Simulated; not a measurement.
# How long does PBE0 take for C2H6FNSi?

C2H6FNSi (SMILES N=C[SiH2]CF) has 11 atoms, and is taken here as neutral and with spin multiplicity 1. A geometry optimisation at the PBE0/def2-SVP level (104 basis functions) took 24 s, on 2 threads of an Intel Xeon Platinum 8375C (Ice Lake). Every run below took under a minute.

Neighbour distances at the start include: Si–C 1.89 to 1.92 Å, C–F 1.40 Å, C–N 1.34 Å, Si–H 1.43 to 1.45 Å. Geometry optimisations, run with an electronic-structure code.
- PBE-D4 (6-31G*, 91 functions): 25 s on 1 thread of an Intel Xeon at 2.7 GHz; energy −523.42440 hartree, dipole 2.66 D
- PBE0 (def2-SVP, 104 functions): 24 s on 2 threads of an Intel Xeon Platinum 8375C (Ice Lake); energy −523.21627 hartree, dipole 2.88 D

No cost ratio is given, since the runs differ in hardware and settings.

The PBE0/def2-SVP run was launched with `dft run input.yaml --threads 2 --pin off --max-ram 3072MiB --backend cpu --events-out ev --progress --plain --runs-dir out`.

Times are wall-clock times, each measured once on a shared host, where other jobs can slow it. The times of the program are those of a development build of December 2026. Unless noted, its times include a search for a lower state from other starts. Results belong to these settings; their convergence is not shown here.
